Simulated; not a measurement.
# What ωB97X and r²SCAN50 cost for C3H9GeN

C3H9GeN has 14 atoms, and is taken here with a charge of +1 and with spin multiplicity 2. A run at the r²SCAN50-D4/def2-TZVP level (226 basis functions) finished in 11 s, on 4 threads of an Arm Neoverse V2. Every run below took under a minute.

Neighbour distances include: Ge–N 1.84 Å, C–N 1.37 to 1.44 Å, C–C 1.34 Å, Ge–H 1.53 to 1.54 Å. Single points, computed with an electronic-structure code. Settings: unrestricted. Hardware for each run: 4 threads of an Arm Neoverse V2.

| Method | Basis | Energy (hartree) | Wall time | Notes |
| --- | --- | --- | --- | --- |
| r²SCAN50-D4 | def2-TZVP (226 functions) | −2251.06241 | 11 s |  |
| ωB97X | def2-SVP (133 functions) | −2250.77697 | 9.0 s | also forces |

No cost ratio is given, since the runs differ in settings.

The r²SCAN50-D4/def2-TZVP run was launched with `dft run in.yaml --threads 4 --pin off --events-out ev --progress --plain --max-ram 11315MiB`.

Times are wall-clock times, each measured once on a host shared with other jobs, which makes it rough. The times of the program are those of a development build of December 2026. Unless noted, its times include a search for a lower state from other starts. Results belong to these settings; their convergence is not shown here.
